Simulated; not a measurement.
# The cost of calculations on Si2O4

The system is a sheet of composition Si2O4. A run at the HSE06 level (6 atoms, 6×6×1 k mesh) needed 11 min, on 1 thread of an Intel Xeon 6975P-C (Granite Rapids).

Cell: 6 atoms, edges of 2.687, 2.687 and 37.223 Å, angles of 90°, 90° and 120°. Single points with forces, stress, bands on a path, DOS, populations and fields on a grid, computed with an electronic-structure code. Settings: no spin polarisation. Each one ran with 1 thread of an Intel Xeon 6975P-C (Granite Rapids).
- PBE-D3(BJ) (plane waves to 420 eV with PAW; 12×12×1 mesh; also Bader charges): 99 s; gap 6.47 eV, largest force 0.001 eV/Å
- r²SCAN (plane waves to 500 eV with PAW; 12×12×1 mesh; also Bader charges): 2.9 min; gap 7.34 eV, largest force 0.577 eV/Å
- HSE06 (plane waves to 420 eV with PAW; 6×6×1 mesh): 11 min; gap 8.45 eV, largest force 0.733 eV/Å

No ratio to PBE-D3(BJ) is drawn for r²SCAN or HSE06, since the runs differ in settings.

The HSE06 run was launched with `dft run input.yaml --threads 1 --pin off --max-ram 2560MiB --backend cpu --events-out ev --progress --plain --runs-dir out`.

Times are wall-clock times, each measured once on a shared host, where other jobs can slow it. The times of the program are those of a development build of December 2026. Gaps are read on the k mesh, which can miss the band edges. The results hold for the settings shown, and need not be converged.
